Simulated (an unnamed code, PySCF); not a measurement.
# C7H8O: results and run times by method

C7H8O (SMILES OC1C2C=CC1C=C2) has 16 atoms, and is taken here as neutral and with spin multiplicity 1. An NMR calculation at the PBE0/IGLO-II level (224 basis functions) finished in PySCF, on 1 thread of an Arm Neoverse N1.

Neighbour distances: C–O 1.40 Å, C–C 1.32 to 1.55 Å, O–H 0.96 Å, C–H 1.07 to 1.10 Å. Single points, run with the unnamed code. Each one ran with 4 threads of an Arm Neoverse V1.

| Method | Basis | Energy (hartree) | Wall time | Notes |
| --- | --- | --- | --- | --- |
| r²SCAN-D4 | def2-SVP (152 functions) | −346.24456 | 2.2 s | no search from other starts |
| HF | STO-3G (48 functions) | −340.24909 | 0.22 s |  |

No ratio is drawn from the two times, since the runs differ in settings.

Another geometry was used too. Neighbour distances: C–O 1.38 Å, C–C 1.33 to 1.56 Å, O–H 0.97 Å, C–H 1.07 to 1.09 Å. NMR calculation, run with PySCF 2.14.0 (with in-house routines). Settings: IGLO-II (224 functions); density fitting; continuum solvent, chloroform; PBE0. Result: mean C shielding 71.8 ppm, mean H shielding 26.79 ppm, HOMO–LUMO gap 6.27 eV.

The r²SCAN-D4/def2-SVP run was launched with `dft run input.yaml --threads 4 --pin off --max-ram 8700MiB --events-out events.jsonl --progress --plain --runs-dir runs`.

Each time is the wall time of a single run on a shared host, where other jobs can slow it. The unnamed code was a development build of December 2026, and later builds may differ in speed. Unless noted, its times include a search for a lower state from other starts. The results hold for the settings shown, and need not be converged.
